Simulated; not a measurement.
# The cost of calculations on CH5BFLiSi

CH5BFLiSi has 10 atoms, and is taken here as neutral and with spin multiplicity 1. A run at the CCSD(T)/def2-SVP level (94 basis functions) needed 10 s, on 2 threads of an Intel Xeon at 2.5 GHz (Skylake/Cascade Lake). Every run below took under a minute.

Neighbour distances include: Si–F 1.74 Å, B–Si 2.01 Å, Li–Si 2.72 Å, Li–F 1.79 Å. Single points, run with an electronic-structure code. Each run used 2 threads of an Intel Xeon at 2.5 GHz (Skylake/Cascade Lake).
- MP2 (def2-TZVPP, 224 functions; 8 frozen orbitals): 11 s; energy −462.12997 hartree, correlation energy −0.70307 hartree
- CCSD(T) (def2-SVP, 94 functions; 8 frozen orbitals): 10 s; energy −461.71324 hartree, correlation energy −0.59078 hartree

No cost ratio is given, since the runs differ in settings.

Another geometry was used too. Neighbour distances include: Si–F 1.79 Å, B–Si 1.95 Å, Li–Si 2.86 Å, Li–F 1.78 Å. Single point, computed with an electronic-structure code. Settings: def2-SVP (94 functions); no search from other starts. r²SCAN-D4 took 2.5 s on 2 threads of an Intel Xeon at 2.5 GHz (Skylake/Cascade Lake). Result: energy −462.54042 hartree.

The CCSD(T)/def2-SVP run was launched with `dft run input.yaml --threads 2 --pin off --max-ram 4350MiB --events-out events.jsonl --progress --plain --runs-dir runs`.

Times are wall-clock times, each measured once on a shared host, where other jobs can slow it. The program was a development build of December 2026, and later builds may differ in speed. Unless noted, its times include a search for a lower state from other starts. Results belong to these settings; their convergence is not shown here.
